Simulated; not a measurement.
# The cost of calculations on Al2Sb

Al2Sb has 3 atoms, and is taken here with a charge of −1 and with spin multiplicity 1. A run at the CCSD(T)/def2-TZVPD level (142 basis functions) needed 7.0 s, on 4 threads of an Arm Neoverse V1, building on an earlier run. Every run below took under ten seconds.

Neighbour distances: Al–Sb 2.63 Å, Al–Al 2.58 Å. Single points, computed with an electronic-structure code. Settings: def2-TZVPD (142 functions); core potential. Hardware for each run: 4 threads of an Arm Neoverse V1.
- PBE-D4 (no search from other starts; started from an earlier run): 1.2 s; energy −724.91570 hartree, HOMO–LUMO gap 0.38 eV
- r²SCAN-D4 (no search from other starts; started from an earlier run): 3.0 s; energy −725.21441 hartree, HOMO–LUMO gap 0.51 eV
- PBE0-D4: 2.0 s; energy −724.96245 hartree, HOMO–LUMO gap 1.70 eV
- CCSD(T) (14 frozen orbitals; no search from other starts; started from an earlier run): 7.0 s; energy −723.64399 hartree, correlation energy −0.51559 hartree

No ratio to PBE-D4 is drawn for r²SCAN-D4, PBE0-D4 or CCSD(T), because of different settings or a start from an earlier run. The highest filled level lies above zero in at least one run, where the extra charge is then held only by the finite basis.

The CCSD(T) run was launched with `dft run in.yaml --threads 4 --pin off --events-out ev --progress --plain --max-ram 3916MiB`.

Times are wall-clock times, each measured once on a shared host, where other jobs can slow it. The program was a development build of December 2026, and later builds may differ in speed. Unless noted, its times include a search for a lower state from other starts. The results hold for the settings shown, and need not be converged.
